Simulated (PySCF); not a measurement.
# What PBE and B2PLYP cost for C3H7As

C3H7As (SMILES C=CC[AsH2]) has 11 atoms, and is taken here as neutral and with spin multiplicity 1. A run at the B2PLYP/pcseg-2 level (231 basis functions) needed 6.8 min in PySCF, on 1 thread of an Arm Neoverse V1. Every run below took under ten minutes.

Neighbour distances: C–As 2.01 Å, C–C 1.32 to 1.49 Å, As–H 1.50 to 1.51 Å, C–H 1.08 to 1.09 Å. Single points, computed with PySCF 2.14.0. Each run used 1 thread of an Arm Neoverse V1.

| Method | Basis | Energy (hartree) | HOMO–LUMO gap (eV) | Dipole (D) | Wall time | Notes |
| --- | --- | --- | --- | --- | --- | --- |
| PBE | def2-SVP (109 functions) | −2353.49749 | 5.13 | 0.71 | 52 s | also forces |
| r²SCAN | def2-SVPD (154 functions) | −2353.92958 | 5.44 | 0.76 | 3.5 min | also forces |
| HF | def2-SVP (109 functions) | −2351.47829 | 13.26 | 0.74 | 13 s | also forces |
| B3LYP | 6-31G* (94 functions) | −2354.12496 | 6.80 | 0.93 | 49 s | Cartesian functions; also forces |
| PBE0 | def2-SVP (109 functions) | −2353.58635 | 7.20 | 0.75 | 62 s | also forces |
| B2PLYP | aug-cc-pVDZ (168 functions) | −2353.79896 | – | – | 80 s | 12 frozen orbitals |
| B2PLYP | pcseg-2 (231 functions) | −2353.93803 | – | – | 6.8 min | 12 frozen orbitals |

With matching settings and hardware, PBE0/def2-SVP took about 1.2 times as long as PBE/def2-SVP. No ratio to PBE/def2-SVP is drawn for the other higher levels, since the runs differ in settings.

The B2PLYP/pcseg-2 run was launched with `OMP_NUM_THREADS=1 python run.py`.

Each time is the wall time of a single run on a shared host, where other jobs can slow it. The results hold for the settings shown, and need not be converged.
